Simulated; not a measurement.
# Timings for InSiH4O4Cl3: PBE, CCSD(T) and more

InSiH4O4Cl3 has 13 atoms, and is taken here as neutral and with spin multiplicity 1. A run at the CCSD(T)/def2-TZVPP level needed 21 s, on one NVIDIA H100 GPU and 2 threads of an AMD EPYC 7R13 (Zen 3).

Neighbour distances: In–Cl 2.33 to 2.36 Å, In–O 2.23 Å, Si–O 1.62 to 1.72 Å, O–H 0.96 to 0.97 Å. Single points, computed with an electronic-structure code. Settings: def2-TZVPP; core potential.

| Method | Energy (hartree) | Dipole (D) | Wall time | Hardware | Notes |
| --- | --- | --- | --- | --- | --- |
| LDA | −2156.06675 | 3.46 | 2.3 s | 8 threads, Intel Xeon Platinum 8488C (Sapphire Rapids) | also forces |
| PBE-D4 | −2163.11902 | 3.52 | 3.0 s | 8 threads, Intel Xeon Platinum 8488C (Sapphire Rapids) | also forces |
| B97M-V | −2163.62357 | 3.61 | 8.9 s | 8 threads, Intel Xeon Platinum 8488C (Sapphire Rapids) | also forces |
| r²SCAN-D4 | −2163.96239 | 3.62 | 5.1 s | 8 threads, Intel Xeon Platinum 8488C (Sapphire Rapids) | also forces |
| B3LYP-D4 | −2164.29075 | 3.55 | 8.0 s | 8 threads, Intel Xeon Platinum 8488C (Sapphire Rapids) | also forces |
| PBE0-D4 | −2163.25717 | 3.58 | 8.1 s | 8 threads, Intel Xeon Platinum 8488C (Sapphire Rapids) | also forces |
| ωB97M-V | −2163.93104 | 3.60 | 14 s | 8 threads, Intel Xeon Platinum 8488C (Sapphire Rapids) | also forces |
| PBE-QIDH | −2162.67874 | – | 9.1 s | 8 threads, Intel Xeon Platinum 8488C (Sapphire Rapids) |  |
| MP2 | −2160.96716 | – | 7.3 s | 8 threads, Intel Xeon Platinum 8488C (Sapphire Rapids) |  |
| CCSD(T) | −2161.08771 | – | 21 s | 1 × NVIDIA H100 + 2 threads, AMD EPYC 7R13 (Zen 3) |  |

With matching settings and hardware, r²SCAN-D4 took about 1.7 times as long as PBE-D4, and ωB97M-V about 4.8 times. No ratio to PBE-D4 is drawn for PBE-QIDH, MP2 or CCSD(T), since the runs differ in hardware or settings.

The MP2 run was launched with `dft run input.yaml --threads 8 --pin off --max-ram 18432MiB --backend cpu --events-out ev --progress --plain --runs-dir out`.

Times are wall-clock times, each measured once on a shared host, where other jobs can slow it. Other jobs may have used the GPU too. The times of the program are those of a development build of December 2026. Unless noted, its times include a search for a lower state from other starts. Results belong to these settings; their convergence is not shown here.
